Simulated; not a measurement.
# What HF and r²SCAN cost for C4H4F2OSe

C4H4F2OSe (SMILES C[Se]C(F)=C(F)C=O) has 12 atoms, and is taken here as neutral and with spin multiplicity 1. A run at the r²SCAN-D4/def2-SVP level (150 basis functions) took 2.1 s, on 4 threads of an Arm Neoverse V1. Every run below took under ten seconds.

Neighbour distances include: C–Se 1.88 to 1.95 Å, C–F 1.33 to 1.35 Å, C–O 1.20 Å, C–C 1.35 to 1.45 Å. Single points, run with an electronic-structure code. Hardware for each run: 4 threads of an Arm Neoverse V1.

| Method | Basis | Energy (hartree) | Wall time | Notes |
| --- | --- | --- | --- | --- |
| r²SCAN-D4 | def2-SVP (150 functions) | −2830.40215 | 2.1 s | no search from other starts |
| HF | STO-3G (57 functions) | −2795.35154 | 0.28 s |  |

No cost ratio is given, since the runs differ in settings.

The r²SCAN-D4/def2-SVP run was launched with `dft run input.yaml --threads 4 --pin off --max-ram 7830MiB --events-out events.jsonl --progress --plain --runs-dir runs`.

Each time is the wall time of a single run on a shared host, where other jobs can slow it. The times of the program are those of a development build of December 2026. Unless noted, its times include a search for a lower state from other starts. The results hold for the settings shown, and need not be converged.
